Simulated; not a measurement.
# What PBE and PBE0 cost for C5FO5W

C5FO5W has 12 atoms, and is taken here as neutral and with spin multiplicity 2. A run at the PBE0-D4/def2-SVP level (186 basis functions) needed 17 s, on 4 threads of an Arm Neoverse V2. Every run below took under a minute.

Neighbour distances: W–F 2.05 Å, W–C 2.00 to 2.06 Å, C–O 1.16 to 1.17 Å. Single points, run with an electronic-structure code. Settings: def2-SVP (186 functions); unrestricted; no search from other starts; core potential. Each one ran with 4 threads of an Arm Neoverse V2.
- PBE-D4 (started from an earlier run): 11 s; energy −732.58221 hartree
- r²SCAN-D4 (started from an earlier run): 40 s; energy −732.90658 hartree
- PBE0-D4: 17 s; energy −732.46471 hartree

No ratio to PBE-D4 is drawn for r²SCAN-D4 or PBE0-D4, because of different settings or a start from an earlier run.

The PBE0-D4 run was launched with `dft run in.yaml --threads 4 --pin off --events-out ev --progress --plain --max-ram 6963MiB`.

Times are wall-clock times, each measured once on a shared host, where other jobs can slow it. The program was a development build of December 2026, and later builds may differ in speed. Results belong to these settings; their convergence is not shown here.
